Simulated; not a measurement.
Timings for C2H6BrClSi: HF and r²SCAN

C2H6BrClSi has 11 atoms, and is taken here as neutral and with spin multiplicity 1. A run at the r²SCAN-D4/def2-SVP level (126 basis functions) needed 4.2 s, on 2 threads of an Intel Xeon at 2.5 GHz (Skylake/Cascade Lake). Every run below took under ten seconds.

Neighbour distances: Si–Cl 1.96 Å, Si–C 1.72 Å, C–H 1.08 to 1.15 Å. No bond of normal length joins CH2ClSi, CH4 and Br, which come within 2.04 Å. Single points, run with an electronic-structure code. Each one ran with 2 threads of an Intel Xeon at 2.5 GHz (Skylake/Cascade Lake).

Method     Basis                     Energy (hartree)  Wall time  Notes
r²SCAN-D4  def2-SVP (126 functions)  −3402.83386       4.2 s      no search from other starts
HF         STO-3G (52 functions)     −3362.88110       0.91 s

No ratio is drawn from the two times, since the runs differ in settings.

The r²SCAN-D4/def2-SVP run was launched with:
    dft run input.yaml --threads 2 --pin off --max-ram 4350MiB --events-out events.jsonl --progress --plain --runs-dir runs

Times are wall-clock times, each measured once on a host shared with other jobs, which makes it rough. The program was a development build of December 2026, and later builds may differ in speed. Unless noted, its times include a search for a lower state from other starts. The results hold for the settings shown, and need not be converged.
